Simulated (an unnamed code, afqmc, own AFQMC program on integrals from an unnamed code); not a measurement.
# The cost of calculations on TiF2

TiF2 has 3 atoms, and is taken here as neutral and with spin multiplicity 3, which need not be its ground state. A run at the CCSDT(Q)/def2-SVP level (59 basis functions) needed 44 s in the unnamed code, on one NVIDIA H100 GPU and 2 threads of an AMD EPYC 7R13 (Zen 3).

Neighbour distances: Ti–F 2.02 Å. Single points, computed with the unnamed code. Settings: def2-SVP (59 functions); unrestricted.

| Method | Energy (hartree) | Correlation energy (hartree) | Wall time | Hardware | Notes |
| --- | --- | --- | --- | --- | --- |
| PBE | −1048.52448 | – | 12 s | 1 thread, AMD EPYC 7R13 (Zen 3) |  |
| r²SCAN | −1048.82625 | – | 28 s | 1 thread, AMD EPYC 7R13 (Zen 3) | also forces |
| HF | −1047.14591 | – | 7.0 s | 1 thread, AMD EPYC 7R13 (Zen 3) |  |
| B3LYP | −1048.95223 | – | 4.0 s | 1 thread, AMD EPYC 7R13 (Zen 3) |  |
| ωB97M-V | −1048.82776 | – | 36 s | 1 thread, AMD EPYC 7R13 (Zen 3) | also forces |
| ωB97X-V | −1048.74049 | – | 27 s | 1 thread, AMD EPYC 7R13 (Zen 3) |  |
| B2PLYP | −1048.54161 | – | 9.5 s | 1 thread, AMD EPYC 7R13 (Zen 3) | 11 frozen orbitals |
| RPA@PBE | −1047.75251 | −0.70181 | 16 s | 1 thread, AMD EPYC 7R13 (Zen 3) | 11 frozen orbitals |
| CCSD(T) | −1047.57940 | −0.44037 | 44 s | 1 thread, AMD EPYC 7R13 (Zen 3) | 11 frozen orbitals; also forces |
| CCSDT(Q) | −1047.58203 | −0.44299 | 44 s | 1 × NVIDIA H100 + 2 threads, AMD EPYC 7R13 (Zen 3) | 11 frozen orbitals |

No ratio to PBE is drawn for the higher levels, because of different hardware or settings or searches for a lower state. Some correlated runs don't start from the lowest Hartree–Fock determinant. CCSDT(Q) lies 2.63 millihartree below CCSD(T).

Another geometry was used too. Neighbour distances: Ti–F 1.77 Å. Single point, run with afqmc (an in-house AFQMC program). Settings: def2-TZVP (107 functions); unrestricted; 18 correlated electrons; integrals made beforehand; AFQMC/HF (phaseless, with the HF trial state; statistical error 1.26 millihartree). Result: energy −1048.12996 hartree.

Neighbour distances at the start: Ti–F 1.72 Å. Geometry optimisation, run with the unnamed code. Settings: def2-SVP (59 functions); unrestricted. PBE0 took 6.0 s on one NVIDIA H100 GPU and 1 thread of an AMD EPYC 7R13 (Zen 3). Result: energy −1048.58397 hartree, dipole 2.23 D.

The CCSDT(Q)/def2-SVP run was launched with `dft run in.yaml --threads 2 --pin off --events-out ev --progress --plain --max-ram 16896MiB --backend cuda --devices 0, --max-vram 18GiB`.

Each time is the wall time of a single run on a shared host, where other jobs can slow it. Other jobs may have used the GPU too. The unnamed code was a development build of December 2026, and later builds may differ in speed. Unless noted, its times include a search for a lower state from other starts. The results hold for the settings shown, and need not be converged.
